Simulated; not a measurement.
CH2BrIO2: results and run times by method

CH2BrIO2 (SMILES OC(O)(Br)I) has 7 atoms, and is taken here as neutral and with spin multiplicity 1. A run at the CCSD(T)/def2-TZVPP level (219 basis functions) took 4.5 min, on 4 threads of an Arm Neoverse V1. Every run below took under five minutes.

Neighbour distances: C–I 2.18 Å, C–Br 1.96 Å, C–O 1.36 Å, O–H 0.97 Å. Single points, run with an electronic-structure code. Settings: core potential. Hardware for each run: 4 threads of an Arm Neoverse V1.

Method        Basis                       Energy (hartree)  Correlation energy (hartree)  HOMO–LUMO gap (eV)  Dipole (D)  Wall time  Notes
BLYP-D4       def2-TZVPP (219 functions)  −3061.64536       –                             3.61                –           2.4 s
revPBE-D4     def2-TZVPP (219 functions)  −3061.47938       –                             3.73                –           2.2 s
B97M-V        def2-TZVPP (219 functions)  −3061.16908       –                             4.25                –           8.5 s
r²SCAN-D4     def2-TZVPP (219 functions)  −3061.70573       –                             4.10                2.39        6.0 s      also forces
CAM-B3LYP-D4  def2-TZVPP (219 functions)  −3061.76029       –                             8.09                –           4.1 s
HSE06-D4      def2-TZVPP (219 functions)  −3061.20872       –                             4.98                –           4.0 s
PBE0-D4       def2-TZVPP (219 functions)  −3061.21438       –                             5.75                –           3.4 s
PBE-QIDH      def2-TZVPP (219 functions)  −3060.71822       –                             –                   –           7.0 s      16 frozen orbitals
MP2           def2-QZVPP (402 functions)  −3059.91431       −1.96372                      –                   –           22 s       16 frozen orbitals
RPA@PBE       def2-TZVPP (219 functions)  −3059.82374       −1.99702                      –                   –           6.0 s      16 frozen orbitals
CCSD(T)       def2-TZVPP (219 functions)  −3059.33824       −1.44690                      –                   –           4.5 min    16 frozen orbitals

At the same numerical settings on the same kind of machine, PBE-QIDH/def2-TZVPP took about 3.0 times as long as BLYP-D4/def2-TZVPP, RPA@PBE/def2-TZVPP about 2.5 times and CCSD(T)/def2-TZVPP about 120 times. No ratio to BLYP-D4/def2-TZVPP is drawn for r²SCAN-D4/def2-TZVPP or MP2/def2-QZVPP, since the runs differ in settings.

The CCSD(T)/def2-TZVPP run was launched with:
    dft run in.yaml --threads 4 --pin off --events-out ev --progress --plain --max-ram 10444MiB

Each time is the wall time of a single run on a shared host, where other jobs can slow it. The program was a development build of December 2026, and later builds may differ in speed. Unless noted, its times include a search for a lower state from other starts. The results hold for the settings shown, and need not be converged.
